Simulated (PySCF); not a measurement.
How long does ωB97X take for PrH3S3?

PrH3S3 has 7 atoms, and is taken here as neutral and with spin multiplicity 1. A run at the ωB97X level (102 basis functions) finished in 15 s in PySCF, on 2 threads of an Arm Neoverse V1, building on an earlier run.

Neighbour distances: Pr–S 2.67 Å, S–H 1.35 Å. Single points with forces, computed with PySCF 2.14.0. Settings: Pr lcecp-1-SVP with ECP48, S def2-SVP, H def2-SVP (102 functions); density fitting; 2 f electrons in the core, outside the multiplicity; started from an earlier run. Each run used 2 threads of an Arm Neoverse V1.

Method  Energy (hartree)  HOMO–LUMO gap (eV)  Dipole (D)  Wall time
M06-L   −1229.04526       4.03                0.80        15 s
ωB97X   −1229.01886       8.84                0.84        15 s

No cost ratio is given, because of a start from an earlier run.

The ωB97X run was launched with:
    OMP_NUM_THREADS=2 python run.py

Each time is the wall time of a single run on a host shared with other jobs, which makes it rough. The results hold for the settings shown, and need not be converged.
